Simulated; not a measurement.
# AlSnH4F: results and run times by method

AlSnH4F has 7 atoms, and is taken here as neutral and with spin multiplicity 1. A run at the CCSD(T)/def2-TZVPP level (179 basis functions) finished in 66 s, on 2 threads of an Arm Neoverse V1.

Neighbour distances: Al–Sn 2.58 Å, Al–F 1.65 Å, Sn–H 1.72 to 2.00 Å, Al–H 1.57 to 1.77 Å. Single points, computed with an electronic-structure code. Settings: def2-TZVPP (179 functions); core potential. Hardware for each run: 2 threads of an Arm Neoverse V1.

| Method | Energy (hartree) | Correlation energy (hartree) | HOMO–LUMO gap (eV) | Wall time | Notes |
| --- | --- | --- | --- | --- | --- |
| PBE-D4 | −558.83240 | – | – | 2.2 s |  |
| r²SCAN-D4 | −559.08580 | – | – | 4.7 s |  |
| B3LYP-D4 | −559.18390 | – | – | 2.7 s |  |
| PBE0-D4 | −558.86627 | – | 5.15 | 2.7 s |  |
| ωB97M-V | −558.96796 | – | – | 9.5 s |  |
| CCSD(T) | −557.84164 | −0.71323 | – | 66 s | 10 frozen orbitals |

With matching settings and hardware, r²SCAN-D4 took about 2.2 times as long as PBE-D4, ωB97M-V about 4.4 times and CCSD(T) about 30 times.

The CCSD(T) run was launched with `dft run in.yaml --threads 2 --pin off --events-out ev --progress --plain --max-ram 4352MiB`.

Each time is the wall time of a single run on a host shared with other jobs, which makes it rough. The program was a development build of December 2026, and later builds may differ in speed. Unless noted, its times include a search for a lower state from other starts. The results hold for the settings shown, and need not be converged.
